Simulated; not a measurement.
# C16H21B at 3 levels of theory: results, times and hardware

C16H21B (SMILES c1ccc(CB2C3CC4CC(C3)CC2C4)cc1) has 38 atoms, and is taken here as neutral and with spin multiplicity 1. A run at the B2PLYP/def2-TZVP level (653 basis functions) took 58 s, on 8 threads of an Arm Neoverse V2. Every run below took under a minute.

Neighbour distances: C–C 1.40 to 1.56 Å, B–C 1.58 Å, C–H 1.10 to 1.11 Å. Single points, run with an electronic-structure code. Settings: def2-TZVP (653 functions).

| Method | Energy (hartree) | Wall time | Hardware | Notes |
| --- | --- | --- | --- | --- |
| PBE0-D4 | −646.70457 | 13 s | 8 threads, Intel Xeon 6975P-C (Granite Rapids) |  |
| B2PLYP | −646.82567 | 58 s | 8 threads, Arm Neoverse V2 | 17 frozen orbitals; no search from other starts |

No ratio is drawn from the two times, since the runs differ in hardware and settings.

Another geometry was used too. Neighbour distances: C–C 1.38 to 1.54 Å, B–C 1.58 Å, C–H 1.08 to 1.10 Å. Single point, run with an electronic-structure code. Settings: def2-SVP (343 functions); no search from other starts. r²SCAN-D4 took 3.0 s on 8 threads of an Intel Xeon 6975P-C (Granite Rapids). Result: energy −646.38617 hartree, HOMO–LUMO gap 4.61 eV.

The B2PLYP/def2-TZVP run was launched with `dft run input.yaml --threads 8 --pin off --max-ram 27840MiB --events-out events.jsonl --progress --plain --runs-dir runs`.

Each time is the wall time of a single run on a shared host, where other jobs can slow it. The times of the program are those of a development build of December 2026. Unless noted, its times include a search for a lower state from other starts. Results belong to these settings; their convergence is not shown here.
